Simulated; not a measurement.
# What PBE and HSE06 cost for W23AlS47

The system is a supercell of composition W23AlS47. A run at the HSE06 level (71 atoms, 1×1×1 shifted k mesh) needed 80 s, on one NVIDIA H100 GPU and 4 threads of an AMD EPYC 7R13 (Zen 3), building on an earlier run. Every run below took under five minutes.

Cell: 71 atoms, edges of 10.833, 10.833 and 12.165 Å, angles of 90°, 90° and 120°, 17.41 Å³ per atom. Single points with forces, run with an electronic-structure code. Settings: spin-polarised; total moment held. Hardware for each run: one NVIDIA H100 GPU and 4 threads of an AMD EPYC 7R13 (Zen 3).

| Method | Basis | k mesh | Gap (eV) | Largest force (eV/Å) | Net moment (μB) | Wall time | Notes |
| --- | --- | --- | --- | --- | --- | --- | --- |
| PBE | PAW (an earlier set), 420 eV | 2×2×2 shifted | 0.05 | 0.125 | 1.00 | 28 s | started from an earlier run; also populations, field gradients and analysis of states |
| r²SCAN | PAW (an earlier set), 500 eV | 2×2×2 shifted | 0.21 | 0.298 | 1.00 | 28 s |  |
| HSE06 | PAW (an earlier set), 420 eV | 1×1×1 shifted | – | 0.535 | – | 80 s | started from an earlier run; also populations, field gradients and analysis of states |

No ratio to PBE is drawn for r²SCAN or HSE06, since the runs differ in settings. At one k point in this cell, the results of HSE06 may be off.

Each time is the wall time of a single run on a host shared with other jobs, which makes it rough. Other jobs may have used the GPU too. The program was a development build of December 2026, and later builds may differ in speed. With spin, its times can include a search for a lower state. Gaps lie between the cell's highest filled and lowest empty level on the k mesh. The results hold for the settings shown, and need not be converged.
